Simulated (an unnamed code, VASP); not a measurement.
# How long does r²SCAN take for Al6?

The system is an interface cell of composition Al6. A relaxation of the atoms and part of the cell at the r²SCAN level (6 atoms, 21×21×6 k mesh) took 54 s in the unnamed code, on 4 threads of an Intel Xeon Platinum 8259CL (Cascade Lake).

Starting cell: 6 atoms, edges of 2.822, 2.822 and 13.825 Å, angles of 90°, 90° and 120°. Relaxation of the atoms and part of the cell, computed with the unnamed code. Further output: fields on a grid. Settings: plane waves to 500 eV with PAW (an earlier set); a 21×21×6 k mesh; no spin polarisation. r²SCAN took 54 s on 4 threads of an Intel Xeon Platinum 8259CL (Cascade Lake). Result: no gap.

Another structure of this composition: 6 atoms, edges of 2.857, 2.857 and 14.052 Å, angles of 90°, 90° and 120°. Single point with forces, stress and fields on a grid, run with VASP 6.6.1. Settings: plane waves to 400 eV with PAW (Al); a 21×21×6 k mesh; no spin polarisation; PBE. Result: no gap.

The r²SCAN run was launched with `dft run input.yaml --threads 4 --pin off --max-ram 10240MiB --backend cpu --events-out ev --progress --plain --runs-dir out`.

Times are wall-clock times, each measured once on a host shared with other jobs, which makes it rough. The times of the unnamed code are those of a development build of December 2026. The results hold for the settings shown, and need not be converged.
